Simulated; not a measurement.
The cost of calculations on C32P

The system is a supercell of composition C32P with a charge of −1 per cell. A run at the HSE06 level (33 atoms, 1×1×1 shifted k mesh) took 3.7 s, on 8 threads of an Intel Xeon 6975P-C (Granite Rapids), building on an earlier run. Every run below took under ten seconds.

Cell: 33 atoms, edges of 6.186 Å, angles of 109.5°, 5.52 Å³ per atom. Single points with forces, computed with an electronic-structure code. Settings: a 1×1×1 shifted k mesh; no spin polarisation. Each one ran with 8 threads of an Intel Xeon 6975P-C (Granite Rapids).

Method  Basis                         Gap (eV)  Largest force (eV/Å)  Wall time  Notes
LDA     PAW (an earlier set), 420 eV  1.62      0.197                 0.54 s
PBE     PAW (an earlier set), 550 eV  1.69      0.007                 0.70 s
r²SCAN  PAW (an earlier set), 500 eV  1.96      0.576                 0.98 s
HSE06   PAW (an earlier set), 420 eV  –         0.370                 3.7 s      started from an earlier run; also populations and analysis of states

No ratio to PBE is drawn for r²SCAN or HSE06, since the runs differ in settings. At one k point in this cell, the results of HSE06 may be off.

The HSE06 run was launched with:
    dft run input.yaml --threads 8 --pin off --max-ram 19783MiB --backend cpu --events-out ev --progress --plain --runs-dir out

Each time is the wall time of a single run on a shared host, where other jobs can slow it. The program was a development build of December 2026, and later builds may differ in speed. Gaps lie between the cell's highest filled and lowest empty level on the k mesh. The 1×1×1 mesh is coarse, and a denser one would cost more. The results hold for the settings shown, and need not be converged.
